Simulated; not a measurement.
How long does B2PLYP take for C6H6N?

C6H6N (SMILES [CH2]c1ccncc1) has 13 atoms, and is taken here as neutral and with spin multiplicity 2. A run at the B2PLYP/def2-TZVPP level needed 26 s, on 4 threads of an Arm Neoverse N1.

Neighbour distances: C–N 1.33 Å, C–C 1.38 to 1.41 Å, C–H 1.08 to 1.09 Å. Single points, computed with an electronic-structure code. Settings: def2-TZVPP; unrestricted. Each run used 4 threads of an Arm Neoverse N1.

Method     Energy (hartree)  Wall time  Notes
LDA        −284.46353        5.9 s
PBE-D4     −286.69902        12 s
r²SCAN-D4  −286.89456        20 s
B3LYP-D4   −287.08142        15 s
PBE0-D4    −286.72110        15 s
ωB97M-V    −286.93630        43 s
B2PLYP     −286.80188        26 s       7 frozen orbitals

No ratio to PBE-D4 is drawn for the higher levels, because of searches for a lower state.

The B2PLYP run was launched with:
    dft run input.yaml --threads 4 --pin off --max-ram 10240MiB --backend cpu --events-out ev --progress --plain --runs-dir out

Times are wall-clock times, each measured once on a shared host, where other jobs can slow it. The program was a development build of December 2026, and later builds may differ in speed. Unless noted, its times include a search for a lower state from other starts. The results hold for the settings shown, and need not be converged.
